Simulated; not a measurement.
# How long does CCSD(T) take for C2H10AlBGe?

C2H10AlBGe (SMILES B[CH2][AlH][CH2][GeH3]) has 15 atoms, and is taken here as neutral and with spin multiplicity 1. A run at the CCSD(T)/def2-SVP level (142 basis functions) needed 59 s, on 2 threads of an AMD EPYC 7R43 (Zen 3).

Neighbour distances include: Ge–C 1.97 Å, Al–C 1.95 to 1.99 Å, B–C 1.52 Å, Ge–H 1.54 to 1.55 Å. Single points, computed with an electronic-structure code. Each one ran with 2 threads of an AMD EPYC 7R43 (Zen 3).

| Method | Basis | Energy (hartree) | Correlation energy (hartree) | Wall time | Notes |
| --- | --- | --- | --- | --- | --- |
| MP2 | def2-TZVPP (323 functions) | −2424.36367 | −0.80351 | 23 s | 17 frozen orbitals |
| CCSD(T) | def2-SVP (142 functions) | −2423.85876 | −0.76150 | 59 s | 17 frozen orbitals |

No ratio is drawn from the two times, since the runs differ in settings.

Another geometry was used too. Neighbour distances include: Ge–C 1.98 Å, Al–C 1.99 to 2.01 Å, B–C 1.53 Å, Ge–H 1.49 to 1.51 Å. Single point, computed with an electronic-structure code. Settings: def2-SVP (142 functions); no search from other starts. r²SCAN-D4 took 4.2 s on 2 threads of an AMD EPYC 7R43 (Zen 3). Result: energy −2425.96633 hartree, HOMO–LUMO gap 4.47 eV.

The CCSD(T)/def2-SVP run was launched with `dft run input.yaml --threads 2 --pin off --max-ram 5220MiB --events-out events.jsonl --progress --plain --runs-dir runs`.

Each time is the wall time of a single run on a shared host, where other jobs can slow it. The program was a development build of December 2026, and later builds may differ in speed. Unless noted, its times include a search for a lower state from other starts. Results belong to these settings; their convergence is not shown here.
